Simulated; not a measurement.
How long does r²SCAN take for CH4OSZn?

CH4OSZn has 8 atoms, and is taken here as neutral and with spin multiplicity 1. A run at the r²SCAN-D4/def2-SVP level (97 basis functions) needed 2.0 s, on 2 threads of an Arm Neoverse V1. Every run below took under ten seconds.

Neighbour distances include: Zn–S 2.50 Å, Zn–O 2.20 Å, S–O 1.80 Å, C–O 1.40 Å. Single points, run with an electronic-structure code. Each run used 2 threads of an Arm Neoverse V1.

Method     Basis                    Energy (hartree)  Wall time  Notes
r²SCAN-D4  def2-SVP (97 functions)  −2292.66760       2.0 s      no search from other starts
HF         STO-3G (41 functions)    −2263.85466       2.5 s

No ratio is drawn from the two times, since the runs differ in settings.

The r²SCAN-D4/def2-SVP run was launched with:
    dft run input.yaml --threads 2 --pin off --max-ram 4350MiB --events-out events.jsonl --progress --plain --runs-dir runs

Each time is the wall time of a single run on a host shared with other jobs, which makes it rough. The program was a development build of December 2026, and later builds may differ in speed. Unless noted, its times include a search for a lower state from other starts. The results hold for the settings shown, and need not be converged.
